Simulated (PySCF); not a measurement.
# What PBE and B3LYP cost for C3H6BrFSi

C3H6BrFSi (SMILES F[SiH](Br)C1CC1) has 12 atoms, and is taken here as neutral and with spin multiplicity 1. An NMR calculation at the B3LYP/pcSseg-1 level (163 basis functions) needed 23 s in PySCF, on 1 thread of an Arm Neoverse V1. Every run below took under a minute.

Neighbour distances include: Si–Br 2.22 Å, Si–F 1.62 Å, Si–C 1.84 Å, C–C 1.49 to 1.51 Å. NMR calculations, run with PySCF 2.14.0 (with in-house routines). Settings: pcSseg-1 (163 functions); density fitting. Hardware for each run: 1 thread of an Arm Neoverse V1.
- OPBE: 24 s; mean C shielding 180.7 ppm, mean H shielding 29.91 ppm, HOMO–LUMO gap 6.88 eV
- PBE: 24 s; mean C shielding 176.1 ppm, mean H shielding 29.90 ppm, HOMO–LUMO gap 6.70 eV
- B3LYP: 23 s; mean C shielding 176.8 ppm, mean H shielding 30.18 ppm, HOMO–LUMO gap 8.42 eV
- LC-ωPBE: 36 s; mean C shielding 186.4 ppm, mean H shielding 30.08 ppm, HOMO–LUMO gap 13.87 eV
- PBE0: 20 s; mean C shielding 181.9 ppm, mean H shielding 30.02 ppm, HOMO–LUMO gap 8.90 eV

On like hardware and at like settings, B3LYP took about as long as PBE. No ratio to PBE is drawn for PBE0, because of possibly different loads on the hosts.

Times are wall-clock times, each measured once on a host shared with other jobs, which makes it rough. Results belong to these settings; their convergence is not shown here.
